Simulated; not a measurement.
Timings for GaN: PBE and HSE06

The system is a periodic cell of composition GaN. A run at the HSE06 level (96 atoms, 1×1×1 k mesh) finished in 16 min, on 7 threads of an Arm Neoverse V2.

Cell: 96 atoms, space group P1, edges of 9.548, 11.025 and 10.371 Å, angles of 90°, 11.37 Å³ per atom. Single points with forces, populations and analysis of states, run with an electronic-structure code. Settings: plane waves to 420 eV with PAW; a 1×1×1 k mesh; no spin polarisation. Each run used 7 threads of an Arm Neoverse V2.

Method  Gap (eV)  Largest force (eV/Å)  Wall time
PBE     1.19      12.723                29 s
HSE06   2.35      12.969                16 min

On like hardware and at like settings, HSE06 took about 32 times as long as PBE. From PBE to HSE06 the gap goes from 1.19 to 2.35 eV. The forces show that the atoms are well away from equilibrium.

The HSE06 run was launched with:
    dft run in.yaml --threads 7 --pin off --max-ram 13300MiB --runs-dir r --events-out ev --progress --plain

Each time is the wall time of a single run on a host shared with other jobs, which makes it rough. The program was a development build of December 2026, and later builds may differ in speed. Gaps are read on the k mesh, which can miss the band edges. Results belong to these settings; their convergence is not shown here.
